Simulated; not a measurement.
# Timings for C4H15GeNSi: BLYP, CCSD(T) and more

C4H15GeNSi (SMILES C[N]([GeH3])[Si](C)(C)C) has 22 atoms, and is taken here as neutral and with spin multiplicity 1. A run at the CCSD(T)/def2-TZVPP level (455 basis functions) needed 32 s, on one NVIDIA H100 GPU and 5 threads of an AMD EPYC 7R13 (Zen 3).

Neighbour distances include: Ge–N 1.84 Å, Si–N 1.73 Å, Si–C 1.87 to 1.88 Å, C–N 1.46 Å. Single points, run with an electronic-structure code. Each one ran with one NVIDIA H100 GPU and 5 threads of an AMD EPYC 7R13 (Zen 3).

| Method | Basis | Energy (hartree) | Correlation energy (hartree) | HOMO–LUMO gap (eV) | Dipole (D) | Wall time | Notes |
| --- | --- | --- | --- | --- | --- | --- | --- |
| BLYP-D4 | def2-TZVPP (455 functions) | −2582.81129 | – | 4.93 | – | 29 s |  |
| revPBE-D4 | def2-TZVPP (455 functions) | −2582.61152 | – | 5.06 | – | 12 s |  |
| B97M-V | def2-TZVPP (455 functions) | −2582.39568 | – | 5.47 | – | 14 s |  |
| r²SCAN-D4 | def2-TZVPP (455 functions) | −2582.69162 | – | 5.66 | 0.40 | 13 s | also forces |
| HSE06-D4 | def2-TZVPP (455 functions) | −2582.19849 | – | 6.29 | – | 16 s |  |
| LC-ωPBE | def2-TZVPP (455 functions) | −2582.36778 | – | 11.82 | – | 41 s |  |
| PBE0-D4 | def2-TZVPP (455 functions) | −2582.21962 | – | 7.06 | – | 13 s |  |
| B2PLYP | def2-TZVPP (455 functions) | −2582.15887 | – | – | – | 14 s | 19 frozen orbitals |
| MP2 | def2-QZVPP (894 functions) | −2580.81650 | −1.64943 | – | – | 16 s | 19 frozen orbitals |
| RPA@PBE | def2-TZVPP (455 functions) | −2581.22711 | −2.21536 | – | – | 14 s | 19 frozen orbitals |
| CCSD(T) | def2-TZVPP (455 functions) | −2580.55294 | −1.44761 | – | – | 32 s | 19 frozen orbitals |

No ratio to BLYP-D4/def2-TZVPP is drawn for the higher levels, because of different settings or a GPU on a shared host. A busy host probably lengthened several of these runs.

The CCSD(T)/def2-TZVPP run was launched with `dft run in.yaml --threads 5 --pin off --events-out ev --progress --plain --max-ram 66560MiB --backend cuda --devices 0, --max-vram 37GiB`.

Each time is the wall time of a single run on a shared host, where other jobs can slow it. Other jobs may have used the GPU too. The times of the program are those of a development build of December 2026. Unless noted, its times include a search for a lower state from other starts. Results belong to these settings; their convergence is not shown here.
